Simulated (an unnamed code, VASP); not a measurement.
# RuSbS: results and run times by method

The system is a crystal of composition RuSbS. A relaxation of cell and atoms at the r²SCAN+rVV10 level (6 atoms, 12×12×2 k mesh) took 2.3 min in the unnamed code, on 2 threads of an Intel Xeon Platinum 8581C (Emerald Rapids).

Starting cell: 6 atoms, space group P6_3mc, edges of 3.248, 3.248 and 13.140 Å, angles of 90°, 90° and 120°, 20.00 Å³ per atom. Relaxation of cell and atoms, run with the unnamed code. Further output: fields on a grid. Settings: plane waves to 500 eV with PAW; a 12×12×2 k mesh; no spin polarisation. r²SCAN+rVV10 took 2.3 min on 2 threads of an Intel Xeon Platinum 8581C (Emerald Rapids). Result: relaxed volume 20.60 Å³/atom, no gap.

The cell is the same as at the start above. Single point with forces and stress, computed with VASP 6.6.1. Settings: plane waves to 500 eV with PAW (Ru_pv, S, Sb); a 9×9×2 k mesh; no spin polarisation; PBEsol. Result: no gap, pressure 0.0 GPa, largest force 0.010 eV/Å.

The r²SCAN+rVV10 run was launched with `dft run input.yaml --threads 2 --pin off --max-ram 2211MiB --backend cpu --events-out ev --progress --plain --runs-dir out`.

Each time is the wall time of a single run on a shared host, where other jobs can slow it. The times of the unnamed code are those of a development build of December 2026. The results hold for the settings shown, and need not be converged.
